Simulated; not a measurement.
# Timings for LaSn7O16: PBE, HSE06 and more

The system is a supercell of composition LaSn7O16 with a charge of −1 per cell. A run at the HSE06 level (24 atoms, 1×1×1 shifted k mesh) took 20 s, on 8 threads of an Arm Neoverse V1, building on an earlier run.

Cell: 24 atoms, edges of 6.827, 6.827 and 6.476 Å, angles of 90°, 12.58 Å³ per atom. Single points with forces, computed with an electronic-structure code. Settings: a 1×1×1 shifted k mesh; no spin polarisation. Hardware for each run: 8 threads of an Arm Neoverse V1.
- PBE (plane waves to 550 eV with PAW (an earlier set)): 2.9 s; gap 2.84 eV, largest force 0.031 eV/Å
- r²SCAN (plane waves to 500 eV with PAW (an earlier set)): 3.8 s; gap 3.42 eV, largest force 0.440 eV/Å
- HSE06 (plane waves to 420 eV with PAW (an earlier set); started from an earlier run; also populations and analysis of states): 20 s; gap 4.55 eV, largest force 0.515 eV/Å

No ratio to PBE is drawn for r²SCAN or HSE06, since the runs differ in settings.

The HSE06 run was launched with `dft run input.yaml --threads 8 --pin off --max-ram 18841MiB --backend cpu --events-out ev --progress --plain --runs-dir out`.

Each time is the wall time of a single run on a shared host, where other jobs can slow it. The program was a development build of December 2026, and later builds may differ in speed. Gaps lie between the cell's highest filled and lowest empty level on the k mesh. The 1×1×1 mesh is coarse, and a denser one would cost more. Results belong to these settings; their convergence is not shown here.
